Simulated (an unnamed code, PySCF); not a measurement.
# How long does MP2 take for C5H4O2?

C5H4O2 (SMILES O=Cc1ccoc1) has 11 atoms, and is taken here as neutral and with spin multiplicity 1. A run at the MP2/def2-TZVPP level (273 basis functions) took 7.8 s in the unnamed code, on 2 threads of an Arm Neoverse V2.

Neighbour distances: C–O 1.21 to 1.36 Å, C–C 1.35 to 1.46 Å, C–H 1.08 to 1.11 Å. NMR calculations, computed with PySCF 2.14.0 (with in-house routines). Settings: pcSseg-2 (308 functions); density fitting. Each run used 1 thread of an Arm Neoverse V2.

| Method | Mean C shielding (ppm) | Mean H shielding (ppm) | HOMO–LUMO gap (eV) | Notes |
| --- | --- | --- | --- | --- |
| KT3 | 43.1 | 23.41 | 3.57 |  |
| B97-2 | 36.2 | 23.36 | 5.36 |  |
| PBE0 | 33.9 | 23.21 | 5.66 | also field gradients and fields on a grid |
| ωB97X-D | 32.5 | 23.33 | 9.27 |  |

At the same numerical settings on the same kind of machine, ωB97X-D took about as long as KT3. No ratio to KT3 is drawn for PBE0, since the runs differ in settings.

Another geometry was used too. Neighbour distances: C–O 1.21 to 1.37 Å, C–C 1.36 to 1.47 Å, C–H 1.09 to 1.12 Å. Single points, computed with the unnamed code. Each run used 2 threads of an Arm Neoverse V2.

| Method | Basis | Energy (hartree) | Correlation energy (hartree) | Wall time | Notes |
| --- | --- | --- | --- | --- | --- |
| MP2 | def2-TZVPP (273 functions) | −342.72654 | −1.23870 | 7.8 s | 7 frozen orbitals |
| CCSD(T) | def2-SVP (118 functions) | −342.17012 | −1.07681 | 18 s | 7 frozen orbitals |

No cost ratio is given, since the runs differ in settings.

Another geometry was used too. Neighbour distances: C–O 1.20 to 1.35 Å, C–C 1.36 to 1.45 Å, C–H 1.07 to 1.11 Å. Single point, computed with the unnamed code. Settings: def2-SVP (118 functions); no search from other starts. r²SCAN-D4 took 2.0 s on 2 threads of an Arm Neoverse V2. Result: energy −342.90891 hartree.

The MP2/def2-TZVPP run was launched with `dft run input.yaml --threads 2 --pin off --max-ram 4350MiB --events-out events.jsonl --progress --plain --runs-dir runs`.

Times are wall-clock times, each measured once on a host shared with other jobs, which makes it rough. The times of the unnamed code are those of a development build of December 2026. Unless noted, its times include a search for a lower state from other starts. The results hold for the settings shown, and need not be converged.
